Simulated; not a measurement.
# How long does r²SCAN take for C4H6ClF?

C4H6ClF (SMILES FCC1CC1Cl) has 12 atoms, and is taken here as neutral and with spin multiplicity 1. A run at the r²SCAN-D4/def2-SVP level (118 basis functions) finished in 1.1 s, on 2 threads of an Intel Xeon 6975P-C (Granite Rapids). Every run below took under ten seconds.

Neighbour distances: C–Cl 1.76 Å, C–F 1.38 Å, C–C 1.49 to 1.51 Å, C–H 1.08 to 1.10 Å. Single points, computed with an electronic-structure code. Each one ran with 2 threads of an Intel Xeon 6975P-C (Granite Rapids).

| Method | Basis | Energy (hartree) | Wall time | Notes |
| --- | --- | --- | --- | --- |
| r²SCAN-D4 | def2-SVP (118 functions) | −715.53614 | 1.1 s | no search from other starts |
| HF | STO-3G (40 functions) | −705.69237 | 0.14 s |  |

No cost ratio is given, since the runs differ in settings.

The r²SCAN-D4/def2-SVP run was launched with `dft run input.yaml --threads 2 --pin off --max-ram 4350MiB --events-out events.jsonl --progress --plain --runs-dir runs`.

Times are wall-clock times, each measured once on a host shared with other jobs, which makes it rough. The times of the program are those of a development build of December 2026. Unless noted, its times include a search for a lower state from other starts. Results belong to these settings; their convergence is not shown here.
